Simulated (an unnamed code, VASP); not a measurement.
# Timings for Si15C15Te: PBE, HSE06 and more

The system is a supercell of composition Si15C15Te with a charge of −2 per cell. A run at the HSE06 level (31 atoms, 1×1×1 shifted k mesh) took 3.9 min in VASP, with 1 MPI rank on an Intel Xeon (Emerald Rapids).

Cell: 31 atoms, edges of 7.586 Å, angles of 109.5°, 10.84 Å³ per atom. Single points with forces, run with the unnamed code. Settings: a 1×1×1 shifted k mesh; no spin polarisation. Each run used one NVIDIA H100 GPU and 2 threads of an AMD EPYC 7R13 (Zen 3).
- LDA (plane waves to 420 eV with PAW (an earlier set)): gap 1.56 eV, largest force 0.130 eV/Å
- PBE (plane waves to 550 eV with PAW (an earlier set)): gap 1.58 eV, largest force 0.011 eV/Å
- r²SCAN (plane waves to 500 eV with PAW (an earlier set)): gap 1.80 eV, largest force 0.581 eV/Å

No ratio to PBE is drawn for r²SCAN, since the runs differ in settings.

The cell is the same as above. Single points with forces and stress, run with VASP 6.6.1. Settings: plane waves to 520 eV with PAW (C, Si, Te); a 1×1×1 shifted k mesh; no spin polarisation; symmetry off. Hardware for each run: 1 MPI rank on an Intel Xeon (Emerald Rapids).
- PBE: 59 s; largest force 0.101 eV/Å
- HSE06 (PRECFOCK = Fast): 3.9 min; largest force 0.351 eV/Å

No ratio is drawn from the two times, since the runs differ in settings. The time of HSE06 includes a first step with PBE, which took 49 s.

Each step of the HSE06 run was launched with `mpirun -np 1 vasp_std > vasp.out`.

Times are wall-clock times, each measured once on a shared host, where other jobs can slow it. The unnamed code was a development build of December 2026. Gaps lie between the cell's highest filled and lowest empty level on the k mesh. The 1×1×1 mesh is coarse, and a denser one would cost more. The results hold for the settings shown, and need not be converged.
